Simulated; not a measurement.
CH4OSi at 2 levels of theory: results, times and hardware

CH4OSi (SMILES O=C[SiH3]) has 7 atoms, and is taken here as neutral and with spin multiplicity 3, which need not be its ground state. A run at the r²SCAN50-D4/aug-cc-pVTZ level (234 basis functions) took 11 s, on 2 threads of an AMD EPYC 7B13 (Zen 3). Every run below took under a minute.

Neighbour distances: Si–C 1.93 Å, C–O 1.20 Å, Si–H 1.48 to 1.49 Å, C–H 1.12 Å. Single points, computed with an electronic-structure code. Settings: unrestricted. Each one ran with 2 threads of an AMD EPYC 7B13 (Zen 3).

Method       Basis                        Energy (hartree)  Wall time  Notes
CAM-B3LYP    def2-TZVPD (156 functions)   −405.11402        6.5 s      density fitting
r²SCAN50-D4  aug-cc-pVTZ (234 functions)  −405.03231        11 s

No cost ratio is given, since the runs differ in settings.

The r²SCAN50-D4/aug-cc-pVTZ run was launched with:
    dft run in.yaml --threads 2 --pin off --events-out ev --progress --plain --max-ram 4352MiB

Times are wall-clock times, each measured once on a host shared with other jobs, which makes it rough. The times of the program are those of a development build of December 2026. Unless noted, its times include a search for a lower state from other starts. The results hold for the settings shown, and need not be converged.
